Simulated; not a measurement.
GeO: results and run times by method

GeO has 2 atoms, and is taken here with a charge of −1 and with spin multiplicity 2. A run at the CCSDT(Q)/aug-cc-pVTZ level (105 basis functions) needed 46 s, on one NVIDIA H100 GPU and 2 threads of an AMD EPYC 7R13 (Zen 3). Every run below took under a minute.

Neighbour distances: Ge–O 1.69 Å. Single points, computed with an electronic-structure code.

Method          Basis                        Energy (hartree)  Correlation energy (hartree)  Wall time  Hardware                                            Notes
PBE             aug-cc-pVTZ (105 functions)  −2151.93091       –                             3.9 s      1 × NVIDIA H100 + 2 threads, AMD EPYC 7R13 (Zen 3)  unrestricted
r²SCAN          aug-cc-pVTZ (105 functions)  −2152.26767       –                             3.4 s      1 × NVIDIA H100 + 2 threads, AMD EPYC 7R13 (Zen 3)  unrestricted
HF              aug-cc-pVTZ (105 functions)  −2150.28729       –                             16 s       1 thread, AMD EPYC 7R13 (Zen 3)                     unrestricted
B3LYP           aug-cc-pVTZ (105 functions)  −2152.36310       –                             6.5 s      1 × NVIDIA H100 + 2 threads, AMD EPYC 7R13 (Zen 3)  unrestricted
PBE0            aug-cc-pVTZ (105 functions)  −2151.96676       –                             2.4 s      1 × NVIDIA H100 + 2 threads, AMD EPYC 7R13 (Zen 3)  unrestricted
ωB97M-V         aug-cc-pVTZ (105 functions)  −2152.17826       –                             5.5 s      1 × NVIDIA H100 + 2 threads, AMD EPYC 7R13 (Zen 3)  unrestricted
B2PLYP          aug-cc-pVTZ (105 functions)  −2151.86380       –                             5.5 s      1 × NVIDIA H100 + 2 threads, AMD EPYC 7R13 (Zen 3)  15 frozen orbitals; unrestricted
MP2             def2-mTZVP (60 functions)    −2150.64445       −0.41764                      0.69 s     1 thread, Arm Neoverse V1                           10 frozen orbitals; unrestricted; no search from other starts
RPA@PBE         aug-cc-pVTZ (105 functions)  −2150.80615       −0.56022                      9.0 s      1 × NVIDIA H100 + 2 threads, AMD EPYC 7R13 (Zen 3)  15 frozen orbitals; unrestricted
SC-NEVPT2(5,7)  6-31G* (50 functions)        −2150.16174       –                             8.0 s      1 thread, Arm Neoverse V1                           frozen core; restricted open-shell
CCSD(T)         aug-cc-pVTZ (105 functions)  −2150.66194       −0.37464                      24 s       1 × NVIDIA H100 + 2 threads, AMD EPYC 7R13 (Zen 3)  15 frozen orbitals; unrestricted
CCSDT(Q)        aug-cc-pVTZ (105 functions)  −2150.66417       −0.37687                      46 s       1 × NVIDIA H100 + 2 threads, AMD EPYC 7R13 (Zen 3)  15 frozen orbitals; unrestricted

No ratio to PBE/aug-cc-pVTZ is drawn for the higher levels, because of different hardware or settings or searches for a lower state. The highest filled level lies above zero in at least one run, where the extra charge is then held only by the finite basis. CCSDT(Q)/aug-cc-pVTZ lies 2.23 millihartree below CCSD(T)/aug-cc-pVTZ.

The CCSDT(Q)/aug-cc-pVTZ run was launched with:
    dft run in.yaml --threads 2 --pin off --events-out ev --progress --plain --max-ram 16896MiB --backend cuda --devices 0, --max-vram 18GiB

Times are wall-clock times, each measured once on a host shared with other jobs, which makes it rough. Other jobs may have used the GPU too. The program was a development build of December 2026, and later builds may differ in speed. Unless noted, its times include a search for a lower state from other starts. The results hold for the settings shown, and need not be converged.
